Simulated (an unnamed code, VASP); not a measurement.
# How long does r²SCAN take for LuInBr6?

The system is a crystal of composition LuInBr6. A relaxation of cell and atoms at the r²SCAN+rVV10 level (8 atoms, 4×4×4 k mesh) took 35 s in the unnamed code, on 4 threads of an Arm Neoverse V1.

Starting cell: 8 atoms, space group R-3m, edges of 6.122 Å, angles of 97.2°, 27.93 Å³ per atom. Relaxation of cell and atoms, run with the unnamed code. Settings: plane waves to 500 eV with PAW; a 4×4×4 k mesh; no spin polarisation. r²SCAN+rVV10 took 35 s on 4 threads of an Arm Neoverse V1. Result: relaxed volume 28.36 Å³/atom, gap 0.43 eV.

The cell is the same as at the start above. Single point with forces, stress and fields on a grid, computed with VASP 6.6.1. Settings: plane waves to 600 eV with PAW (Br, In_d, Lu); a 4×4×4 k mesh; no spin polarisation; PBEsol. Result: gap 0.20 eV, pressure 0.1 GPa, largest force 0.005 eV/Å.

The r²SCAN+rVV10 run was launched with `dft run input.yaml --threads 4 --pin off --max-ram 4608MiB --backend cpu --events-out ev --progress --plain --runs-dir out`.

Times are wall-clock times, each measured once on a host shared with other jobs, which makes it rough. The unnamed code was a development build of December 2026, and later builds may differ in speed. Gaps are read on the k mesh, which can miss the band edges. Results belong to these settings; their convergence is not shown here.
